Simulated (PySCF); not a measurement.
How long does PBE0 take for C3H3N2?

C3H3N2 (SMILES N#CCC#[NH+]) has 8 atoms, and is taken here with a charge of +1 and with spin multiplicity 1. A run at the PBE0-D3(BJ)/jun-cc-pV(T+d)Z level (237 basis functions) finished in 6.6 s in PySCF, on 1 thread of an Arm Neoverse V1. Every run below took under a minute.

Neighbour distances: C–N 1.14 to 1.15 Å, C–C 1.45 to 1.46 Å, N–H 1.02 Å, C–H 1.11 Å. Single points, run with PySCF 2.14.0 (with in-house routines). Settings: density fitting. Each run used 1 thread of an Arm Neoverse V1.

Method       Basis                            Energy (hartree)  HOMO–LUMO gap (eV)  Wall time
LDA          def2-TZVP (173 functions)        −223.40192        4.47                9.8 s
TPSS-D3(BJ)  def2-TZVP (173 functions)        −225.39706        4.81                15 s
HF           def2-TZVP (173 functions)        −224.01093        14.54               1.5 s
B97-2        def2-TZVP (173 functions)        −225.26872        6.69                3.5 s
PBE0-D3(BJ)  def2-TZVP (173 functions)        −225.08521        7.06                3.9 s
PBE0-D3(BJ)  jun-cc-pV(T+d)Z (237 functions)  −225.08027        7.03                6.6 s

On like hardware and at like settings, PBE0-D3(BJ)/def2-TZVP took about 0.40 times as long as LDA/def2-TZVP. A ratio under one can come from fewer iterations or a quieter host. No ratio to LDA/def2-TZVP is drawn for TPSS-D3(BJ)/def2-TZVP or PBE0-D3(BJ)/jun-cc-pV(T+d)Z, since the runs differ in settings.

Each time is the wall time of a single run on a host shared with other jobs, which makes it rough. The results hold for the settings shown, and need not be converged.
